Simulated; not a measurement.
# CH5N at 6 levels of theory: results, times and hardware

CH5N has 7 atoms, and is taken here as neutral and with spin multiplicity 1. A run at the CCSD(T)/def2-TZVPP level (132 basis functions) needed 11 s, on 2 threads of an Arm Neoverse V1. Every run below took under a minute.

Neighbour distances: C–N 1.26 Å, N–H 1.02 Å, C–H 1.09 to 1.10 Å, H–H 0.75 Å. No bond of normal length joins CH3N and H2, which come within 2.58 Å. Single points, run with an electronic-structure code. Settings: def2-TZVPP (132 functions). Each one ran with 2 threads of an Arm Neoverse V1.

| Method | Energy (hartree) | Correlation energy (hartree) | HOMO–LUMO gap (eV) | Wall time | Notes |
| --- | --- | --- | --- | --- | --- |
| PBE-D4 | −95.71663 | – | – | 1.5 s |  |
| r²SCAN-D4 | −95.78130 | – | – | 2.6 s |  |
| B3LYP-D4 | −95.85738 | – | – | 1.5 s |  |
| PBE0-D4 | −95.72315 | – | 7.35 | 2.2 s |  |
| ωB97M-V | −95.78716 | – | – | 5.5 s |  |
| CCSD(T) | −95.64907 | −0.44432 | – | 11 s | 2 frozen orbitals |

At the same numerical settings on the same kind of machine, r²SCAN-D4 took about 1.7 times as long as PBE-D4, ωB97M-V about 3.7 times and CCSD(T) about 7.3 times.

The CCSD(T) run was launched with `dft run in.yaml --threads 2 --pin off --events-out ev --progress --plain --max-ram 4352MiB`.

Each time is the wall time of a single run on a host shared with other jobs, which makes it rough. The times of the program are those of a development build of December 2026. Unless noted, its times include a search for a lower state from other starts. The results hold for the settings shown, and need not be converged.
